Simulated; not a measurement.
# How long does CCSD(T) take for Be2S?

Be2S has 3 atoms, and is taken here with a charge of −1 and with spin multiplicity 2. A run at the CCSD(T)/def2-TZVPD level (90 basis functions) took 3.0 s, on 4 threads of an Arm Neoverse V1, building on an earlier run. Every run below took under ten seconds.

Neighbour distances: Be–S 1.91 Å, Be–Be 1.92 Å. Single points, run with an electronic-structure code. Settings: def2-TZVPD (90 functions); unrestricted. Each run used 4 threads of an Arm Neoverse V1.

| Method | Energy (hartree) | Correlation energy (hartree) | Wall time | Notes |
| --- | --- | --- | --- | --- |
| PBE-D4 | −427.47997 | – | 0.75 s | no search from other starts; started from an earlier run |
| r²SCAN-D4 | −427.66695 | – | 2.1 s | no search from other starts; started from an earlier run |
| PBE0-D4 | −427.52144 | – | 0.90 s |  |
| CCSD(T) | −427.17025 | −0.34163 | 3.0 s | 5 frozen orbitals; no search from other starts; started from an earlier run |

No ratio to PBE-D4 is drawn for r²SCAN-D4, PBE0-D4 or CCSD(T), because of different settings or a start from an earlier run. The highest filled level lies above zero in at least one run, where the extra charge is then held only by the finite basis. ⟨S²⟩ of the unrestricted determinant reaches 1.29, against 0.75 for a pure spin state. The T1 diagnostic reaches 0.054, so coupled cluster is less dependable here than usual.

The CCSD(T) run was launched with `dft run in.yaml --threads 4 --pin off --events-out ev --progress --plain --max-ram 3916MiB`.

Times are wall-clock times, each measured once on a shared host, where other jobs can slow it. The program was a development build of December 2026, and later builds may differ in speed. Unless noted, its times include a search for a lower state from other starts. Results belong to these settings; their convergence is not shown here.
